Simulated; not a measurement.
# C2H6BeS2 at 11 levels of theory: results, times and hardware

C2H6BeS2 has 11 atoms, and is taken here as neutral and with spin multiplicity 1. A run at the CCSD(T)/def2-TZVPP level (249 basis functions) took 11 min, on 2 threads of an Arm Neoverse V2, building on an earlier run.

Neighbour distances: C–S 1.85 Å, Be–S 1.90 Å, C–H 1.11 Å. Single points, computed with an electronic-structure code. Settings: no search from other starts. Each one ran with 2 threads of an Arm Neoverse V2.

| Method | Basis | Energy (hartree) | Correlation energy (hartree) | HOMO–LUMO gap (eV) | Wall time | Notes |
| --- | --- | --- | --- | --- | --- | --- |
| PBE-D4 | def2-TZVP (191 functions) | −890.59754 | – | 4.35 | 2.6 s | started from an earlier run |
| revPBE-D4 | def2-TZVP (191 functions) | −890.93235 | – | 4.41 | 2.6 s | started from an earlier run |
| B97M-V | def2-TZVP (191 functions) | −890.89796 | – | 4.91 | 12 s | started from an earlier run |
| r²SCAN-D4 | def2-TZVP (191 functions) | −890.96516 | – | 4.91 | 5.5 s | started from an earlier run |
| HF | STO-3G (39 functions) | −879.21308 | – | 13.74 | 0.25 s |  |
| BHLYP-D4 | def2-TZVP (191 functions) | −891.02827 | – | 8.26 | 3.8 s | started from an earlier run |
| r²SCAN0-D4 | def2-TZVP (191 functions) | −890.95026 | – | 6.71 | 7.0 s | started from an earlier run |
| ωB97M-V | def2-TZVP (191 functions) | −890.97654 | – | 10.10 | 12 s | started from an earlier run |
| MP2 | def2-TZVP (191 functions) | −889.80347 | −0.74688 | – | 2.6 s | 12 frozen orbitals; started from an earlier run |
| RPA@PBE | def2-TZVP (191 functions) | −890.29295 | −1.28620 | – | 6.0 s | 12 frozen orbitals; started from an earlier run |
| CCSD(T) | def2-TZVPP (249 functions) | −889.92526 | −0.86649 | – | 11 min | 12 frozen orbitals; started from an earlier run |

No ratio to PBE-D4/def2-TZVP is drawn for the higher levels, because of different settings or a start from an earlier run.

The CCSD(T)/def2-TZVPP run was launched with `dft run in.yaml --threads 2 --pin off --events-out ev --progress --plain --max-ram 4352MiB`.

Each time is the wall time of a single run on a shared host, where other jobs can slow it. The program was a development build of December 2026, and later builds may differ in speed. Results belong to these settings; their convergence is not shown here.
